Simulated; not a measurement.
# Timings for C4H12CdN2: LDA and B3LYP

C4H12CdN2 (SMILES C[N](C)[Cd][N](C)C) has 19 atoms, and is taken here as neutral and with spin multiplicity 3, which need not be its ground state. A run at the B3LYP/ANO-RCC-VTZP level (416 basis functions) took 66 s, on one NVIDIA H100 GPU and 2 threads of an AMD EPYC 7R13 (Zen 3).

Neighbour distances: Cd–N 2.10 Å, C–N 1.51 Å, C–H 1.15 to 1.16 Å. The geometry need not be a minimum. Single point with forces, run with an electronic-structure code. Settings: ANO-RCC-VTZP (416 functions); unrestricted. B3LYP took 66 s on one NVIDIA H100 GPU and 2 threads of an AMD EPYC 7R13 (Zen 3). Result: energy −5863.20670 hartree, dipole 0.08 D.

Another geometry was used too. Neighbour distances: Cd–N 1.73 to 2.19 Å, Cd–C 2.62 Å, C–N 1.30 to 1.56 Å, C–H 0.95 to 1.30 Å. No bond of normal length joins C4H11CdN2 and H, which come within 1.37 Å. The geometry need not be a minimum. Single point with forces, computed with an electronic-structure code. Settings: STO-3G (69 functions); unrestricted. LDA took 23 s on 2 threads of an AMD EPYC 7R13 (Zen 3). Result: energy −5671.10235 hartree, dipole 1.28 D.

The B3LYP/ANO-RCC-VTZP run was launched with `dft run in.yaml --threads 2 --pin off --events-out ev --progress --plain --max-ram 32768MiB --backend cuda --devices 0, --max-vram 18GiB`.

Each time is the wall time of a single run on a shared host, where other jobs can slow it. Other jobs may have used the GPU too. The times of the program are those of a development build of December 2026. Unless noted, its times include a search for a lower state from other starts. The results hold for the settings shown, and need not be converged.
